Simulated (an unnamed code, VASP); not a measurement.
# Cd3Zn7Se10: results and run times by method

The system is an interface cell of composition Cd3Zn7Se10. A run at the HSE06 level (20 atoms, 4×3×1 k mesh) needed 15 s in the unnamed code, on one NVIDIA GB200 GPU and 8 threads of an Arm Neoverse V2.

Cell: 20 atoms, edges of 4.299, 6.080 and 19.747 Å, angles of 90°. Single point with forces, populations and analysis of states, run with the unnamed code. Settings: plane waves to 420 eV with PAW; a 4×3×1 k mesh; no spin polarisation. HSE06 took 15 s on one NVIDIA GB200 GPU and 8 threads of an Arm Neoverse V2. Result: gap 1.47 eV, largest force 0.042 eV/Å.

The cell is the same as above. Single point with forces and stress, computed with VASP 6.6.1. Settings: plane waves to 400 eV with PAW (Cd, Se, Zn); a 6×4×1 k mesh; no spin polarisation; PBEsol. Result: gap 0.36 eV, largest force 0.020 eV/Å.

The HSE06 run was launched with `dft run in.yaml --threads 8 --pin off --max-ram 118750MiB --runs-dir r --events-out ev --progress --plain --backend cuda --devices 0, --max-vram 170GiB`.

Each time is the wall time of a single run on a shared host, where other jobs can slow it. Other jobs may have used the GPU too. The times of the unnamed code are those of a development build of December 2026. Gaps lie between the cell's highest filled and lowest empty level on the k mesh. Results belong to these settings; their convergence is not shown here.
